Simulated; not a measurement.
Timings for CaPtCl6: PBEsol and r²SCAN

The system is a crystal of composition CaPtCl6. A relaxation of cell and atoms at the r²SCAN+rVV10 level (8 atoms, 4×4×4 k mesh) took 47 s, on 4 threads of an Arm Neoverse V2. Every run below took under five minutes.

Starting cell: 8 atoms, space group R-3m, edges of 6.953 Å, angles of 110.3°, 31.33 Å³ per atom. Relaxation of cell and atoms, run with an electronic-structure code. Settings: plane waves to 500 eV with PAW; a 4×4×4 k mesh; no spin polarisation. r²SCAN+rVV10 took 47 s on 4 threads of an Arm Neoverse V2. Result: relaxed volume 29.08 Å³/atom, gap 2.07 eV.

Starting cell: 8 atoms, space group P1, edges of 6.975, 6.939 and 7.014 Å, angles of 111.2°, 110.4° and 109.6°, 31.48 Å³ per atom. Relaxation of cell and atoms, run with an electronic-structure code. Further output: fields on a grid. Settings: plane waves to 420 eV with PAW; a 4×4×4 k mesh; no spin polarisation. PBEsol took 88 s on 4 threads of an Arm Neoverse V2. Result: relaxed volume 28.83 Å³/atom, gap 2.06 eV.

The r²SCAN+rVV10 run was launched with:
    dft run input.yaml --threads 4 --pin off --max-ram 4608MiB --backend cpu --events-out ev --progress --plain --runs-dir out

Each time is the wall time of a single run on a shared host, where other jobs can slow it. The times of the program are those of a development build of December 2026. Gaps are read on the k mesh, which can miss the band edges. Results belong to these settings; their convergence is not shown here.
